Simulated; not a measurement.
# How long does MP2 take for V2S4?

V2S4 has 6 atoms, and is taken here as neutral and with spin multiplicity 1. A run at the MP2/def2-TZVP level (238 basis functions) needed 25 s, on 4 threads of an AMD EPYC 9R45 (Zen 5), building on an earlier run.

Neighbour distances: V–V 1.78 Å, V–S 2.25 to 3.17 Å, S–S 2.15 Å. Single points, run with an electronic-structure code. Settings: no search from other starts. Each one ran with 4 threads of an AMD EPYC 9R45 (Zen 5).

| Method | Basis | Energy (hartree) | Correlation energy (hartree) | HOMO–LUMO gap (eV) | Dipole (D) | Wall time | Notes |
| --- | --- | --- | --- | --- | --- | --- | --- |
| PBE-D4 | def2-TZVP (238 functions) | −3479.90881 | – | 1.58 | 1.98 | 1.8 s | started from an earlier run; also forces |
| B97M-V | def2-TZVP (238 functions) | −3480.08624 | – | 1.86 | – | 5.5 s | started from an earlier run |
| r²SCAN-D4 | def2-TZVP (238 functions) | −3480.82303 | – | 1.82 | – | 3.4 s | started from an earlier run |
| HF | STO-3G (72 functions) | −3438.84268 | – | 10.12 | – | 0.60 s |  |
| LC-ωPBE | def2-TZVP (238 functions) | −3480.04235 | – | 8.22 | – | 4.0 s | started from an earlier run |
| PBE0-D4 | def2-TZVP (238 functions) | −3479.96813 | – | 3.57 | – | 3.9 s | started from an earlier run |
| r²SCANh-D4 | def2-TZVP (238 functions) | −3480.75732 | – | 2.58 | – | 4.7 s | started from an earlier run |
| MP2 | def2-TZVP (238 functions) | −3477.48051 | −1.68986 | – | – | 25 s | 30 frozen orbitals; started from an earlier run |

No ratio to PBE-D4/def2-TZVP is drawn for the higher levels, since the runs differ in settings.

The MP2/def2-TZVP run was launched with `dft run in.yaml --threads 4 --pin off --events-out ev --progress --plain --max-ram 4787MiB`.

Each time is the wall time of a single run on a shared host, where other jobs can slow it. The times of the program are those of a development build of December 2026. The results hold for the settings shown, and need not be converged.
